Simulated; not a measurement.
# Timings for RuAl3: PBE, RPA@PBE and more

RuAl3 has 4 atoms, and is taken here as neutral and with spin multiplicity 4, which need not be its ground state. A run at the RPA@PBE/def2-TZVP level (151 basis functions) took 5.5 s, on 4 threads of an Arm Neoverse V1, building on an earlier run.

Neighbour distances: Ru–Al 2.31 to 2.34 Å, Al–Al 2.85 Å. Single points, computed with an electronic-structure code. Settings: def2-TZVP (151 functions); unrestricted; no search from other starts; core potential; started from an earlier run. Each one ran with 4 threads of an Arm Neoverse V1.

| Method | Energy (hartree) | Correlation energy (hartree) | Wall time | Notes |
| --- | --- | --- | --- | --- |
| BLYP-D4 | −822.20668 | – | 8.0 s |  |
| PBE-D4 | −821.83840 | – | 8.0 s |  |
| B97M-V | −821.98515 | – | 39 s |  |
| r²SCAN-D4 | −822.14840 | – | 21 s |  |
| HSE06-D4 | −821.81651 | – | 12 s |  |
| LC-ωPBE | −821.87426 | – | 14 s |  |
| PBE0-D4 | −821.83352 | – | 11 s |  |
| PBE-QIDH | −821.43500 | – | 13 s | 15 frozen orbitals |
| MP2 | −820.48071 | −0.66925 | 3.5 s | 15 frozen orbitals |
| RPA@PBE | −820.78575 | −1.06579 | 5.5 s | 15 frozen orbitals |

No ratio to PBE-D4 is drawn for the higher levels, because of a start from an earlier run. ⟨S²⟩ of the unrestricted determinant reaches 4.96, against 3.75 for a pure spin state.

The RPA@PBE run was launched with `dft run in.yaml --threads 4 --pin off --events-out ev --progress --plain --max-ram 3916MiB`.

Each time is the wall time of a single run on a shared host, where other jobs can slow it. The times of the program are those of a development build of December 2026. The results hold for the settings shown, and need not be converged.
